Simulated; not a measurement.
# C8H19GaO2 at 3 levels of theory: results, times and hardware

C8H19GaO2 has 30 atoms, and is taken here with a charge of −1 and with spin multiplicity 2. A run at the PBE0-D4/def2-SVP level (267 basis functions) needed 21 s, on 4 threads of an Arm Neoverse V2. Every run below took under a minute.

Neighbour distances include: Ga–O 2.33 Å, C–O 1.44 Å, C–C 1.53 to 1.55 Å, Ga–H 1.59 to 1.60 Å. Single points, computed with an electronic-structure code. Settings: def2-SVP (267 functions); unrestricted; no search from other starts. Each run used 4 threads of an Arm Neoverse V2.
- LDA (started from an earlier run): 4.6 s; energy −2383.80923 hartree
- PBE-D4 (started from an earlier run): 9.0 s; energy −2390.01952 hartree
- PBE0-D4: 21 s; energy −2390.10687 hartree

No ratio to PBE-D4 is drawn for PBE0-D4, since the runs differ in settings. The highest filled level lies above zero in at least one run, where the extra charge is then held only by the finite basis.

The PBE0-D4 run was launched with `dft run in.yaml --threads 4 --pin off --events-out ev --progress --plain --max-ram 6963MiB`.

Each time is the wall time of a single run on a shared host, where other jobs can slow it. The times of the program are those of a development build of December 2026. The results hold for the settings shown, and need not be converged.
